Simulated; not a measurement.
# The cost of calculations on Ta2NbIr

The system is a crystal of composition Ta2NbIr. A relaxation of cell and atoms at the r²SCAN level (4 atoms, 12×12×12 k mesh) needed 98 s, on 1 thread of an Arm Neoverse V1.

Starting cell: 4 atoms, space group Fm-3m, edges of 4.561 Å, angles of 60°, 16.77 Å³ per atom. Relaxations of cell and atoms, computed with an electronic-structure code. Settings: a 12×12×12 k mesh; no spin polarisation. Each one ran with 1 thread of an Arm Neoverse V1.
- PBE (plane waves to 420 eV with PAW): 35 s; relaxed volume 16.93 Å³/atom, no gap
- r²SCAN (plane waves to 500 eV with PAW): 98 s; relaxed volume 16.67 Å³/atom, no gap

No ratio is drawn from the two times, since the runs differ in settings.

The r²SCAN run was launched with `dft run input.yaml --threads 1 --pin off --max-ram 2560MiB --backend cpu --events-out ev --progress --plain --runs-dir out`.

Times are wall-clock times, each measured once on a shared host, where other jobs can slow it. The times of the program are those of a development build of December 2026. Results belong to these settings; their convergence is not shown here.
